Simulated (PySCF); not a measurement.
# C6H7BO2S: results and run times by method

C6H7BO2S (SMILES C=C(B(O)O)c1cccs1) has 17 atoms, and is taken here as neutral and with spin multiplicity 1. An NMR calculation at the PBE0/pcSseg-1 level (212 basis functions) finished in 96 s in PySCF, on 1 thread of an Intel Xeon at 2.5 GHz. Every run below took under five minutes.

Neighbour distances include: C–S 1.72 to 1.74 Å, B–O 1.36 Å, C–C 1.35 to 1.46 Å, B–C 1.58 Å. NMR calculations, computed with PySCF 2.14.0 (with in-house routines). Settings: pcSseg-1 (212 functions); density fitting. Hardware for each run: 1 thread of an Intel Xeon at 2.5 GHz.
- PBE0 (continuum solvent, dichloromethane): 96 s; mean C shielding 46.3 ppm, mean H shielding 24.89 ppm, HOMO–LUMO gap 4.93 eV
- WP04: 1.7 min; mean C shielding 34.5 ppm, mean H shielding 25.82 ppm, HOMO–LUMO gap 3.98 eV

No cost ratio is given, since the runs differ in settings.

Each time is the wall time of a single run on a shared host, where other jobs can slow it. The results hold for the settings shown, and need not be converged.
